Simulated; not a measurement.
# The cost of calculations on Sr2WPb3C2

The system is a crystal of composition Sr2WPb3C2. A run at the r²SCAN level (8 atoms, 6×6×4 k mesh) took 6.9 min, on 1 thread of an Intel Xeon 6975P-C (Granite Rapids). Every run below took under ten minutes.

Cell: 8 atoms, space group Pm, edges of 5.286, 5.360 and 7.858 Å, angles of 102.8°, 90° and 90°, 27.13 Å³ per atom. Single points with forces, stress, bands on a path, DOS, Bader charges and populations, computed with an electronic-structure code. Settings: a 6×6×4 k mesh; no spin polarisation. Each run used 1 thread of an Intel Xeon 6975P-C (Granite Rapids).

| Method | Basis | Gap (eV) | Pressure (GPa) | Largest force (eV/Å) | Wall time | Notes |
| --- | --- | --- | --- | --- | --- | --- |
| PBE | PAW, 420 eV | none | 0.0 | 0.011 | 4.9 min |  |
| r²SCAN | PAW, 500 eV | none | −1.3 | 0.369 | 6.9 min | also fields on a grid |

No ratio is drawn from the two times, since the runs differ in settings.

The r²SCAN run was launched with `dft run input.yaml --threads 1 --pin off --max-ram 2560MiB --backend cpu --events-out ev --progress --plain --runs-dir out`.

Each time is the wall time of a single run on a shared host, where other jobs can slow it. The program was a development build of December 2026, and later builds may differ in speed. The results hold for the settings shown, and need not be converged.
